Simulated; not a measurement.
Timings for YbS: PBE and r²SCAN

The system is a crystal of composition YbS. A run at the r²SCAN level (2 atoms, 10×10×10 k mesh) took 12 s, on 2 threads of an Arm Neoverse V1. Every run below took under a minute.

Cell: 2 atoms, space group F-43m, edges of 4.411 Å, angles of 60°, 30.35 Å³ per atom. Single points with forces and stress, run with an electronic-structure code. Settings: no spin polarisation. Each one ran with 2 threads of an Arm Neoverse V1.

Method  Basis        k mesh    Gap (eV)  Pressure (GPa)  Wall time
PBE     PAW, 420 eV  6×6×6     0.41      0.0             2.2 s
r²SCAN  PAW, 500 eV  10×10×10  0.44      −0.8            12 s

No cost ratio is given, since the runs differ in settings.

The r²SCAN run was launched with:
    dft run input.yaml --threads 2 --pin off --max-ram 2662MiB --backend cpu --events-out ev --progress --plain --runs-dir out

Times are wall-clock times, each measured once on a host shared with other jobs, which makes it rough. The times of the program are those of a development build of December 2026. Gaps are read on the k mesh, which can miss the band edges. Results belong to these settings; their convergence is not shown here.
